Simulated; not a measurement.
# CH5GeNO2: results and run times by method

CH5GeNO2 (SMILES N=[C](O)[GeH2][OH]) has 10 atoms, and is taken here as neutral and with spin multiplicity 1. A run at the CCSD(T)/def2-TZVPP level (242 basis functions) finished in 3.7 min, on 4 threads of an Arm Neoverse V2.

Neighbour distances include: Ge–O 1.78 Å, Ge–C 1.98 Å, C–O 1.34 Å, C–N 1.26 Å. Single points, computed with an electronic-structure code. Each run used 4 threads of an Arm Neoverse V2.

| Method | Basis | Energy (hartree) | Correlation energy (hartree) | HOMO–LUMO gap (eV) | Dipole (D) | Wall time | Notes |
| --- | --- | --- | --- | --- | --- | --- | --- |
| PBE-D4 | def2-TZVPP (242 functions) | −2322.85505 | – | 4.70 | 1.03 | 2.1 s | also forces |
| r²SCAN-D4 | def2-TZVPP (242 functions) | −2323.30213 | – | 5.19 | 1.06 | 4.3 s | also forces |
| PBE0-D4 | def2-TZVPP (242 functions) | −2322.90748 | – | 7.07 | – | 2.9 s |  |
| ωB97M-V | def2-TZVPP (242 functions) | −2323.23745 | – | 11.35 | 1.14 | 11 s | also forces |
| ωB97X-V | def2-TZVPP (242 functions) | −2323.16342 | – | 11.63 | – | 7.5 s |  |
| B2PLYP | def2-TZVPP (242 functions) | −2322.89467 | – | – | – | 5.5 s | 13 frozen orbitals |
| MP2 | def2-QZVPP (467 functions) | −2321.91573 | −1.42473 | – | – | 23 s | 13 frozen orbitals |
| CCSD(T) | def2-TZVPP (242 functions) | −2321.59536 | −1.15797 | – | – | 3.7 min | 13 frozen orbitals |

At the same numerical settings on the same kind of machine, r²SCAN-D4/def2-TZVPP took about 2.0 times as long as PBE-D4/def2-TZVPP, and ωB97M-V/def2-TZVPP about 4.9 times. No ratio to PBE-D4/def2-TZVPP is drawn for the other higher levels, since the runs differ in settings.

The CCSD(T)/def2-TZVPP run was launched with `dft run in.yaml --threads 4 --pin off --events-out ev --progress --plain --max-ram 10444MiB`.

Times are wall-clock times, each measured once on a shared host, where other jobs can slow it. The program was a development build of December 2026, and later builds may differ in speed. Unless noted, its times include a search for a lower state from other starts. Results belong to these settings; their convergence is not shown here.
